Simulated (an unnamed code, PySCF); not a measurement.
# TiCl3F at 16 levels of theory: results, times and hardware

TiCl3F (SMILES [F][Ti]([Cl])([Cl])[Cl]) has 5 atoms, and is taken here as neutral and with spin multiplicity 1. A run at the CCSD(T)/def2-TZVPP level (221 basis functions) finished in 77 s in the unnamed code, on 4 threads of an Intel Xeon at 2.6 GHz.

Neighbour distances: Ti–Cl 2.17 Å, Ti–F 1.73 Å. Single points, run with the unnamed code. Hardware for each run: 4 threads of an Intel Xeon at 2.6 GHz.

| Method | Basis | Energy (hartree) | Correlation energy (hartree) | HOMO–LUMO gap (eV) | Dipole (D) | Wall time | Notes |
| --- | --- | --- | --- | --- | --- | --- | --- |
| LDA | def2-TZVPP (221 functions) | −2323.19081 | – | 3.73 | – | 1.1 s |  |
| revPBE-D4 | def2-TZVPP (221 functions) | −2329.92724 | – | 3.82 | – | 1.6 s |  |
| B97M-V | def2-TZVPP (221 functions) | −2329.68865 | – | 4.25 | – | 5.5 s |  |
| r²SCAN-D4 | def2-TZVPP (221 functions) | −2330.14497 | – | 4.17 | 0.21 | 3.8 s | also forces |
| HSE06-D4 | def2-TZVPP (221 functions) | −2329.50130 | – | 5.21 | – | 3.2 s |  |
| PBE0-D4 | def2-TZVPP (221 functions) | −2329.53633 | – | 5.99 | – | 2.8 s |  |
| r²SCANh-D4 | def2-TZVPP (221 functions) | −2330.11440 | – | 4.99 | – | 4.3 s |  |
| PBE-QIDH | def2-TZVPP (221 functions) | −2329.15385 | – | – | – | 4.8 s | 21 frozen orbitals |
| MP2 | def2-QZVPP (360 functions) | −2328.11969 | −1.36963 | – | – | 9.5 s | 21 frozen orbitals |
| RPA@PBE | def2-TZVPP (221 functions) | −2328.53228 | −1.96345 | – | – | 3.6 s | 21 frozen orbitals |
| CCSD(T) | def2-TZVPP (221 functions) | −2328.04146 | −1.34984 | – | – | 77 s | 21 frozen orbitals |

On like hardware and at like settings, PBE-QIDH/def2-TZVPP took about 4.5 times as long as LDA/def2-TZVPP, RPA@PBE/def2-TZVPP about 3.4 times and CCSD(T)/def2-TZVPP about 73 times. No ratio to LDA/def2-TZVPP is drawn for r²SCAN-D4/def2-TZVPP or MP2/def2-QZVPP, since the runs differ in settings.

Neighbour distances: Ti–Cl 2.17 Å, Ti–F 1.73 Å. Single points with forces, computed with PySCF 2.14.0. Each one ran with 1 thread of an Intel Xeon at 2.7 GHz.

| Method | Basis | Energy (hartree) | HOMO–LUMO gap (eV) | Dipole (D) |
| --- | --- | --- | --- | --- |
| PBE | 6-31G* (102 functions) | −2329.19592 | 3.74 | 0.26 |
| TPSS | def2-SVP (99 functions) | −2329.69345 | 3.83 | 0.03 |
| HF | def2-SVP (99 functions) | −2325.95612 | 12.68 | 0.38 |
| PBE0 | def2-SVP (99 functions) | −2328.81293 | 5.80 | 0.20 |

Neighbour distances at the start: Ti–Cl 2.19 to 2.23 Å, Ti–F 1.76 Å. Geometry optimisation, computed with the unnamed code. Settings: def2-TZVP (187 functions). PBE0-D4 took 3.8 s on one NVIDIA H100 GPU and 11 threads of an AMD EPYC 7R13 (Zen 3). Result: energy −2329.53232 hartree, dipole 0.29 D.

Neighbour distances: Ti–Cl 2.17 Å, Ti–F 1.73 Å. The geometry need not be a minimum. Single points, computed with the unnamed code. Settings: def2-TZVPP (221 functions).

| Method | Energy (hartree) | Correlation energy (hartree) | Wall time | Hardware | Notes |
| --- | --- | --- | --- | --- | --- |
| PBE-D4 | −2329.43415 | – | 0.81 s | 11 threads, AMD EPYC 7R13 (Zen 3) |  |
| CCSD(T) | −2328.04146 | −1.34984 | 2.5 s | 1 × NVIDIA H100 + 11 threads, AMD EPYC 7R13 (Zen 3) | 21 frozen orbitals |

No cost ratio is given, since the runs differ in hardware.

The CCSD(T)/def2-TZVPP (CPU) run was launched with `dft run in.yaml --threads 4 --pin off --events-out ev --progress --plain --max-ram 10444MiB`.

Times are wall-clock times, each measured once on a shared host, where other jobs can slow it. The unnamed code was a development build of December 2026, and later builds may differ in speed. Unless noted, its times include a search for a lower state from other starts. The results hold for the settings shown, and need not be converged.
